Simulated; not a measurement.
# CH7MgNSn: results and run times by method

CH7MgNSn has 11 atoms, and is taken here as neutral and with spin multiplicity 1. A run at the CCSD(T)/def2-SVP level (107 basis functions) needed 17 s, on 2 threads of an Arm Neoverse V1.

Neighbour distances include: Mg–Sn 2.93 Å, Sn–N 2.30 Å, Sn–C 2.29 Å, Mg–N 2.06 Å. Single points, computed with an electronic-structure code. Settings: core potential. Hardware for each run: 2 threads of an Arm Neoverse V1.
- PBE0 (def2-TZVPD, 228 functions; also forces): 9.3 s; energy −511.29795 hartree, HOMO–LUMO gap 5.33 eV, dipole 2.77 D
- MP2 (def2-TZVPP, 242 functions; 7 frozen orbitals): 6.9 s; energy −510.36018 hartree, correlation energy −0.94793 hartree
- CCSD(T) (def2-SVP, 107 functions; 7 frozen orbitals): 17 s; energy −509.77225 hartree, correlation energy −0.55237 hartree

No ratio to PBE0/def2-TZVPD is drawn for MP2/def2-TZVPP or CCSD(T)/def2-SVP, since the runs differ in settings.

The CCSD(T)/def2-SVP run was launched with `dft run input.yaml --threads 2 --pin off --max-ram 4350MiB --events-out events.jsonl --progress --plain --runs-dir runs`.

Each time is the wall time of a single run on a host shared with other jobs, which makes it rough. The program was a development build of December 2026, and later builds may differ in speed. Unless noted, its times include a search for a lower state from other starts. Results belong to these settings; their convergence is not shown here.
